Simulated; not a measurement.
Timings for C3H6OSi: PBE, CCSD(T) and more

C3H6OSi has 11 atoms, and is taken here as neutral and with spin multiplicity 1. A run at the CCSD(T)/def2-TZVPP level (250 basis functions) needed 75 s, on 4 threads of an Intel Xeon Platinum 8488C (Sapphire Rapids). Every run below took under five minutes.

Neighbour distances include: Si–C 1.92 Å, C–O 1.34 Å, C–C 1.33 to 1.39 Å, Si–H 1.50 Å. Single points, computed with an electronic-structure code. Each one ran with 4 threads of an Intel Xeon Platinum 8488C (Sapphire Rapids).

Method     Basis                       Energy (hartree)  Correlation energy (hartree)  HOMO–LUMO gap (eV)  Dipole (D)  Wall time  Notes
PBE-D4     def2-TZVPP (250 functions)  −482.24664        –                             2.19                2.33        2.0 s      also forces
r²SCAN-D4  def2-TZVPP (250 functions)  −482.48433        –                             2.39                2.46        3.3 s      also forces
PBE0-D4    def2-TZVPP (250 functions)  −482.27411        –                             3.72                –           2.4 s
ωB97M-V    def2-TZVPP (250 functions)  −482.50563        –                             7.35                2.61        6.5 s      also forces
ωB97X-V    def2-TZVPP (250 functions)  −482.49323        –                             7.47                –           5.5 s
B2PLYP     def2-TZVPP (250 functions)  −482.33428        –                             –                   –           4.1 s      9 frozen orbitals
MP2        def2-QZVPP (478 functions)  −481.77127        −0.92166                      –                   –           27 s       9 frozen orbitals
CCSD(T)    def2-TZVPP (250 functions)  −481.77499        −0.94282                      –                   –           75 s       9 frozen orbitals

At the same numerical settings on the same kind of machine, r²SCAN-D4/def2-TZVPP took about 1.7 times as long as PBE-D4/def2-TZVPP, and ωB97M-V/def2-TZVPP about 3.3 times. No ratio to PBE-D4/def2-TZVPP is drawn for the other higher levels, since the runs differ in settings.

The CCSD(T)/def2-TZVPP run was launched with:
    dft run in.yaml --threads 4 --pin off --events-out ev --progress --plain --max-ram 10444MiB

Each time is the wall time of a single run on a host shared with other jobs, which makes it rough. The program was a development build of December 2026, and later builds may differ in speed. Unless noted, its times include a search for a lower state from other starts. The results hold for the settings shown, and need not be converged.
